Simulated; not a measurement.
# B5 at 5 levels of theory: results, times and hardware

B5 has 5 atoms, and is taken here with a charge of +1 and with spin multiplicity 1. A run at the PBE0-D4/def2-TZVP level (155 basis functions) needed 0.75 s, on 4 threads of an AMD EPYC 9R45 (Zen 5), building on an earlier run. Every run below took under ten seconds.

Neighbour distances: B–B 1.56 to 1.81 Å. Single points, computed with an electronic-structure code. Settings: def2-TZVP (155 functions); no search from other starts; started from an earlier run. Each run used 4 threads of an AMD EPYC 9R45 (Zen 5).

| Method | Energy (hartree) | HOMO–LUMO gap (eV) | Wall time | Notes |
| --- | --- | --- | --- | --- |
| PBE-D4 | −123.35668 | – | 0.60 s | also forces |
| r²SCAN-D4 | −123.45234 | – | 0.90 s |  |
| PBE0-D4 | −123.35245 | – | 0.75 s |  |
| r²SCANh-D4 | −123.44080 | – | 0.95 s |  |
| ωB97X-V | −123.54836 | 5.42 | 1.4 s |  |

No ratio to PBE-D4 is drawn for the higher levels, since the runs differ in settings.

The PBE0-D4 run was launched with `dft run in.yaml --threads 4 --pin off --events-out ev --progress --plain --max-ram 3916MiB`.

Times are wall-clock times, each measured once on a host shared with other jobs, which makes it rough. The program was a development build of December 2026, and later builds may differ in speed. Results belong to these settings; their convergence is not shown here.
